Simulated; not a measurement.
# C7H9B: results and run times by method

C7H9B (SMILES C=CC1=CB(C)C=C1) has 17 atoms, and is taken here as neutral and with spin multiplicity 1. A run at the CCSD(T)/def2-SVP level (157 basis functions) needed 4.4 min, on 2 threads of an AMD EPYC (Zen 3). Every run below took under five minutes.

Neighbour distances: C–C 1.35 to 1.52 Å, B–C 1.56 to 1.60 Å, C–H 1.10 to 1.12 Å. Single points, run with an electronic-structure code. Each run used 2 threads of an AMD EPYC (Zen 3).
- MP2 (def2-TZVPP, 374 functions; 8 frozen orbitals): 86 s; energy −296.26474 hartree, correlation energy −1.21440 hartree
- CCSD(T) (def2-SVP, 157 functions; 8 frozen orbitals): 4.4 min; energy −295.85140 hartree, correlation energy −1.11962 hartree

No ratio is drawn from the two times, since the runs differ in settings.

Another geometry was used too. Neighbour distances: C–C 1.33 to 1.50 Å, B–C 1.56 to 1.58 Å, C–H 1.08 to 1.09 Å. Single point, run with an electronic-structure code. Settings: def2-SVP (157 functions); no search from other starts. r²SCAN-D4 took 15 s on 2 threads of an AMD EPYC (Zen 3). Result: energy −296.55032 hartree, HOMO–LUMO gap 2.03 eV.

The CCSD(T)/def2-SVP run was launched with `dft run input.yaml --threads 2 --pin off --max-ram 5220MiB --events-out events.jsonl --progress --plain --runs-dir runs`.

Each time is the wall time of a single run on a shared host, where other jobs can slow it. The program was a development build of December 2026, and later builds may differ in speed. Unless noted, its times include a search for a lower state from other starts. The results hold for the settings shown, and need not be converged.
